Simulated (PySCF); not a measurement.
# C7H3N3: results and run times by method

C7H3N3 (SMILES C#Cc1nnccc1C#N) has 13 atoms, and is taken here as neutral and with spin multiplicity 1. An NMR calculation at the PBE0/pcSseg-1 level (185 basis functions) needed 28 s in PySCF, on 1 thread of an Arm Neoverse V1. Every run below took under a minute.

Neighbour distances: N–N 1.29 Å, C–N 1.15 to 1.33 Å, C–C 1.20 to 1.42 Å, C–H 1.05 to 1.08 Å. NMR calculations with field gradients and a triplet excitation, run with PySCF 2.14.0 (with in-house routines). Settings: density fitting. Each one ran with 1 thread of an Arm Neoverse V1.
- OLYP (3-21G, 96 functions): 15 s; mean C shielding 104.8 ppm, mean H shielding 26.40 ppm, HOMO–LUMO gap 1.88 eV
- PBE0 (pcSseg-1, 185 functions): 28 s; mean C shielding 64.2 ppm, mean H shielding 24.77 ppm, HOMO–LUMO gap 4.58 eV

No ratio is drawn from the two times, since the runs differ in settings.

Times are wall-clock times, each measured once on a host shared with other jobs, which makes it rough. Results belong to these settings; their convergence is not shown here.
